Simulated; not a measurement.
# MgS2 at 7 levels of theory: results, times and hardware

MgS2 has 3 atoms, and is taken here as neutral and with spin multiplicity 1. A run at the CCSD(T)/def2-TZVPD level (127 basis functions) needed 3.1 s, on 4 threads of an Intel Xeon Platinum 8259CL (Cascade Lake), building on an earlier run.

Neighbour distances: S–S 2.29 Å, Mg–S 2.25 Å. Single points, computed with an electronic-structure code. Settings: no search from other starts. Each one ran with 4 threads of an Intel Xeon Platinum 8259CL (Cascade Lake).

| Method | Basis | Energy (hartree) | Correlation energy (hartree) | HOMO–LUMO gap (eV) | Wall time | Notes |
| --- | --- | --- | --- | --- | --- | --- |
| PBE-D4 | def2-TZVPD (127 functions) | −996.03724 | – | – | 1.4 s | started from an earlier run |
| r²SCAN-D4 | def2-TZVPD (127 functions) | −996.41417 | – | 0.44 | 1.4 s | started from an earlier run |
| HF | 6-31G (39 functions) | −994.55293 | – | 6.09 | 0.20 s |  |
| B3LYP-D4 | 6-31G (39 functions) | −996.41447 | – | 0.92 | 0.55 s |  |
| PBE0-D4 | def2-TZVPD (127 functions) | −996.11176 | – | 1.62 | 0.95 s | started from an earlier run |
| MP2 | def2-TZVP (106 functions) | −995.22127 | −0.52870 | – | 0.55 s | 11 frozen orbitals; started from an earlier run |
| CCSD(T) | def2-TZVPD (127 functions) | −995.28343 | −0.58955 | – | 3.1 s | 11 frozen orbitals; started from an earlier run |

No ratio to PBE-D4/def2-TZVPD is drawn for the higher levels, because of different settings or a start from an earlier run.

The CCSD(T)/def2-TZVPD run was launched with `dft run in.yaml --threads 4 --pin off --events-out ev --progress --plain --max-ram 3916MiB`.

Each time is the wall time of a single run on a host shared with other jobs, which makes it rough. The times of the program are those of a development build of December 2026. The results hold for the settings shown, and need not be converged.
